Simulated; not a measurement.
# How long does HSE06 take for CoIn31O48?

The system is a supercell of composition CoIn31O48. A run at the HSE06 level (80 atoms, 1×1×1 shifted k mesh) finished in 27 s, on one NVIDIA GB200 GPU and 8 threads of an Arm Neoverse V2. Every run below took under a minute.

Cell: 80 atoms, edges of 10.161 Å, angles of 90°, 13.12 Å³ per atom. Single points with forces, populations and analysis of states, computed with an electronic-structure code. Settings: a 1×1×1 shifted k mesh; no spin polarisation; symmetry off. Hardware for each run: one NVIDIA GB200 GPU and 8 threads of an Arm Neoverse V2.
- r²SCAN (plane waves to 500 eV with PAW): 5.2 s; gap 1.76 eV, largest force 0.313 eV/Å
- HSE06 (plane waves to 420 eV with PAW): 27 s; gap 3.52 eV, largest force 0.347 eV/Å

No ratio is drawn from the two times, since the runs differ in settings.

The HSE06 run was launched with `dft run in.yaml --threads 8 --pin off --max-ram 118750MiB --runs-dir r --events-out ev --progress --plain --backend cuda --devices 0, --max-vram 170GiB`.

Each time is the wall time of a single run on a shared host, where other jobs can slow it. Other jobs may have used the GPU too. The times of the program are those of a development build of December 2026. Gaps lie between the cell's highest filled and lowest empty level on the k mesh. The results hold for the settings shown, and need not be converged.
